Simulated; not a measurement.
# C3H11AlOS at 2 levels of theory: results, times and hardware

C3H11AlOS (SMILES CC[O][AlH-]([CH3])[SH2+]) has 17 atoms, and is taken here as neutral and with spin multiplicity 1. A run at the r²SCAN-D4/def2-SVP level (147 basis functions) needed 3.3 s, on 2 threads of an Arm Neoverse V2. Every run below took under ten seconds.

Neighbour distances include: Al–S 2.59 Å, Al–O 1.65 Å, Al–C 2.01 Å, C–O 1.39 Å. Single points, computed with an electronic-structure code. Each one ran with 2 threads of an Arm Neoverse V2.

| Method | Basis | Energy (hartree) | HOMO–LUMO gap (eV) | Wall time | Notes |
| --- | --- | --- | --- | --- | --- |
| r²SCAN-D4 | def2-SVP (147 functions) | −836.31345 | 5.26 | 3.3 s | no search from other starts |
| HF | STO-3G (49 functions) | −824.68530 | – | 0.24 s |  |

No cost ratio is given, since the runs differ in settings.

The r²SCAN-D4/def2-SVP run was launched with `dft run input.yaml --threads 2 --pin off --max-ram 6090MiB --events-out events.jsonl --progress --plain --runs-dir runs`.

Times are wall-clock times, each measured once on a shared host, where other jobs can slow it. The times of the program are those of a development build of December 2026. Unless noted, its times include a search for a lower state from other starts. Results belong to these settings; their convergence is not shown here.
